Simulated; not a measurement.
# ScS: results and run times by method

The system is a crystal of composition ScS. A run at the r²SCAN level (2 atoms, 12×12×12 k mesh) finished in 3.5 s, on 2 threads of an Arm Neoverse V1.

Cell: 2 atoms, space group Pm-3m, edges of 3.232 Å, angles of 90°, 16.88 Å³ per atom. Single points with forces, stress and populations, computed with an electronic-structure code. Settings: a 12×12×12 k mesh; no spin polarisation. Hardware for each run: 2 threads of an Arm Neoverse V1.

| Method | Basis | Gap (eV) | Pressure (GPa) | Wall time | Notes |
| --- | --- | --- | --- | --- | --- |
| LDA | PAW, 420 eV | none | −7.5 | 1.6 s |  |
| PBEsol | PAW, 420 eV | none | −4.4 | 1.6 s |  |
| r²SCAN | PAW, 500 eV | none | −0.6 | 3.5 s | also fields on a grid |

No ratio to LDA is drawn for r²SCAN, since the runs differ in settings.

The r²SCAN run was launched with `dft run input.yaml --threads 2 --pin off --max-ram 2662MiB --backend cpu --events-out ev --progress --plain --runs-dir out`.

Each time is the wall time of a single run on a shared host, where other jobs can slow it. The times of the program are those of a development build of December 2026. Results belong to these settings; their convergence is not shown here.
